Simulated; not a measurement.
# Timings for Li4Si4: PBE, CCSD(T) and more

Li4Si4 has 8 atoms, and is taken here with a charge of −1 and with spin multiplicity 2. A run at the CCSD(T)/def2-SVPD level (144 basis functions) finished in 53 s, on 4 threads of an Arm Neoverse V2, building on an earlier run.

Neighbour distances: Si–Si 2.24 to 2.38 Å, Li–Si 2.42 to 2.74 Å, Li–Li 2.80 Å. Single points, run with an electronic-structure code. Settings: unrestricted; no search from other starts. Hardware for each run: 4 threads of an Arm Neoverse V2.

| Method | Basis | Energy (hartree) | Correlation energy (hartree) | Wall time | Notes |
| --- | --- | --- | --- | --- | --- |
| PBE-D4 | def2-TZVPD (240 functions) | −1187.48470 | – | 8.0 s | started from an earlier run; also forces |
| r²SCAN-D4 | def2-TZVPD (240 functions) | −1188.01521 | – | 39 s | started from an earlier run |
| HF | STO-3G (56 functions) | −1171.74079 | – | 0.45 s |  |
| B3LYP-D4 | def2-TZVPD (240 functions) | −1188.23078 | – | 13 s | started from an earlier run |
| PBE0-D4 | def2-TZVPD (240 functions) | −1187.58727 | – | 17 s | started from an earlier run |
| ωB97M-V | def2-TZVPD (240 functions) | −1187.99526 | – | 1.7 min | started from an earlier run |
| MP2 | def2-TZVPD (240 functions) | −1186.15585 | −0.62776 | 7.0 s | 20 frozen orbitals; started from an earlier run |
| CCSD(T) | def2-SVPD (144 functions) | −1185.63789 | −0.51908 | 53 s | 20 frozen orbitals; started from an earlier run |

No ratio to PBE-D4/def2-TZVPD is drawn for the higher levels, since the runs differ in settings. The highest filled level lies above zero in at least one run, where the extra charge is then held only by the finite basis. ⟨S²⟩ of the unrestricted determinant reaches 1.50, against 0.75 for a pure spin state. The T1 diagnostic reaches 0.061, so coupled cluster is less dependable here than usual.

The CCSD(T)/def2-SVPD run was launched with `dft run in.yaml --threads 4 --pin off --events-out ev --progress --plain --max-ram 4787MiB`.

Times are wall-clock times, each measured once on a host shared with other jobs, which makes it rough. The times of the program are those of a development build of December 2026. Results belong to these settings; their convergence is not shown here.
